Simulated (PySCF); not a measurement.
# What revPBE and PBE0 cost for C4H11BO2S

C4H11BO2S (SMILES CB(C)CS(C)(=O)=O) has 19 atoms, and is taken here as neutral and with spin multiplicity 1. An NMR calculation at the PBE0/pcSseg-1 level (198 basis functions) finished in 40 s in PySCF, on 1 thread of an Intel Xeon Platinum 8488C (Sapphire Rapids). Every run below took under a minute.

Neighbour distances: S–O 1.44 Å, C–S 1.82 Å, B–C 1.57 to 1.58 Å, C–H 1.08 to 1.09 Å. NMR calculations with field gradients, computed with PySCF 2.14.0 (with in-house routines). Settings: density fitting. Hardware for each run: 1 thread of an Intel Xeon Platinum 8488C (Sapphire Rapids).

| Method | Basis | Mean C shielding (ppm) | Mean H shielding (ppm) | HOMO–LUMO gap (eV) | Wall time | Notes |
| --- | --- | --- | --- | --- | --- | --- |
| revPBE | 6-31G* (138 functions) | 156.5 | 30.47 | 4.89 | 39 s | also a triplet excitation |
| BHandHLYP | 6-311G** (218 functions) | 152.9 | 30.37 | 9.52 | 35 s |  |
| PBE0 | pcSseg-1 (198 functions) | 147.4 | 29.64 | 7.10 | 40 s | also fields on a grid |

No ratio to revPBE/6-31G* is drawn for BHandHLYP/6-311G** or PBE0/pcSseg-1, since the runs differ in settings.

Times are wall-clock times, each measured once on a host shared with other jobs, which makes it rough. Results belong to these settings; their convergence is not shown here.
